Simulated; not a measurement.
# Timings for CHCuO2: PBE, PBE0 and more

CHCuO2 has 5 atoms, and is taken here as neutral and with spin multiplicity 3, which need not be its ground state. A run at the PBE0-D4/def2-TZVP level (144 basis functions) took 14 s, on 4 threads of an Intel Xeon at 2.5 GHz. Every run below took under a minute.

Neighbour distances: Cu–O 1.77 Å, Cu–C 1.78 Å, C–O 1.13 Å, O–H 0.96 Å. Single points, run with an electronic-structure code. Settings: def2-TZVP (144 functions); unrestricted; no search from other starts. Hardware for each run: 4 threads of an Intel Xeon at 2.5 GHz.
- PBE-D4 (started from an earlier run): 13 s; energy −1829.22246 hartree
- r²SCAN-D4 (started from an earlier run): 35 s; energy −1829.55988 hartree
- PBE0-D4: 14 s; energy −1829.20671 hartree

No ratio to PBE-D4 is drawn for r²SCAN-D4 or PBE0-D4, because of different settings or a start from an earlier run.

The PBE0-D4 run was launched with `dft run in.yaml --threads 4 --pin off --events-out ev --progress --plain --max-ram 3916MiB`.

Times are wall-clock times, each measured once on a shared host, where other jobs can slow it. The program was a development build of December 2026, and later builds may differ in speed. Results belong to these settings; their convergence is not shown here.
